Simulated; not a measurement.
# C5H4BNO at 2 levels of theory: results, times and hardware

C5H4BNO (SMILES N#CC1=CBC(O)=C1) has 12 atoms, and is taken here as neutral and with spin multiplicity 1. A run at the r²SCAN-D4/def2-SVP level (132 basis functions) took 8.8 s, on 2 threads of an Intel Xeon at 2.5 GHz (Skylake/Cascade Lake).

Neighbour distances include: C–O 1.35 Å, C–N 1.15 Å, C–C 1.34 to 1.48 Å, B–C 1.55 to 1.60 Å. Single points, computed with an electronic-structure code. Each one ran with 2 threads of an Intel Xeon at 2.5 GHz (Skylake/Cascade Lake).
- r²SCAN-D4 (def2-SVP, 132 functions; no search from other starts): 8.8 s; energy −347.22120 hartree, HOMO–LUMO gap 1.26 eV
- HF (STO-3G, 44 functions): 1.8 s; energy −341.20831 hartree

No cost ratio is given, since the runs differ in settings.

The r²SCAN-D4/def2-SVP run was launched with `dft run input.yaml --threads 2 --pin off --max-ram 5220MiB --events-out events.jsonl --progress --plain --runs-dir runs`.

Times are wall-clock times, each measured once on a shared host, where other jobs can slow it. The program was a development build of December 2026, and later builds may differ in speed. Unless noted, its times include a search for a lower state from other starts. Results belong to these settings; their convergence is not shown here.
